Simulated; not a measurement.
CH4BNO: results and run times by method

CH4BNO has 8 atoms, and is taken here with a charge of +1 and with spin multiplicity 2. A run at the CCSD(T)/def2-TZVPP level (180 basis functions) finished in 9.3 min, on 2 threads of an Arm Neoverse V2. Every run below took under ten minutes.

Neighbour distances include: C–O 1.43 Å, B–O 1.40 Å, C–N 1.45 Å, B–N 1.41 Å. Single points, computed with an electronic-structure code. Settings: unrestricted. Hardware for each run: 2 threads of an Arm Neoverse V2.

Method     Basis                       Energy (hartree)  Correlation energy (hartree)  Wall time  Notes
PBE-D4     def2-TZVPP (180 functions)  −194.84619        –                             4.5 s
r²SCAN-D4  def2-TZVPP (180 functions)  −194.97453        –                             6.5 s
B3LYP-D4   def2-TZVPP (180 functions)  −195.09021        –                             4.0 s
PBE0-D4    def2-TZVPP (180 functions)  −194.85669        –                             4.0 s
ωB97M-V    def2-TZVPP (180 functions)  −195.00530        –                             12 s
B2PLYP     def2-TZVPP (180 functions)  −194.92538        –                             5.5 s      4 frozen orbitals
MP2        def2-QZVPP (348 functions)  −194.68476        −0.69346                      38 s       4 frozen orbitals
CCSD(T)    def2-TZVPP (180 functions)  −194.68756        −0.70537                      9.3 min    4 frozen orbitals

No ratio to PBE-D4/def2-TZVPP is drawn for the higher levels, because of different settings or searches for a lower state.

The CCSD(T)/def2-TZVPP run was launched with:
    dft run in.yaml --threads 2 --pin off --events-out ev --progress --plain --max-ram 4352MiB

Each time is the wall time of a single run on a shared host, where other jobs can slow it. The program was a development build of December 2026, and later builds may differ in speed. Unless noted, its times include a search for a lower state from other starts. The results hold for the settings shown, and need not be converged.
